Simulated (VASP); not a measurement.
# How long does r²SCAN take for Na7F8?

The system is a supercell of composition Na7F8. A run at the r²SCAN level (15 atoms, 5×5×5 k mesh) finished in 38 min in VASP, with 1 MPI rank on an Intel Xeon Platinum 8481C (Sapphire Rapids).

Cell: 15 atoms, edges of 6.654 Å, angles of 60°, 13.89 Å³ per atom. Single point with forces and stress, run with VASP 6.6.1. Settings: plane waves to 520 eV with PAW (F, Na_pv); a 3×3×3 k mesh; no spin polarisation. PBEsol took 12 min with 1 MPI rank on an Intel Xeon Platinum 8259CL (Cascade Lake). Result: no gap, pressure 0.0 GPa, largest force 0.029 eV/Å.

Another structure of this composition: 15 atoms, edges of 6.569 Å, angles of 60°, 13.36 Å³ per atom. Single point with forces, stress, populations and fields on a grid, computed with VASP 6.6.1. Settings: plane waves to 580 eV with PAW (F, Na_pv); a 5×5×5 k mesh; spin-polarised. r²SCAN took 38 min with 1 MPI rank on an Intel Xeon Platinum 8481C (Sapphire Rapids). Result: no gap, pressure −1.7 GPa, largest force 0.136 eV/Å, net moment 0.99 μB.

The time of r²SCAN includes a first step with PBE, which took 9.6 min.

Each step of the r²SCAN run was launched with `mpirun -np 1 vasp_std > vasp.out`.

Times are wall-clock times, each measured once on a host shared with other jobs, which makes it rough. The results hold for the settings shown, and need not be converged.
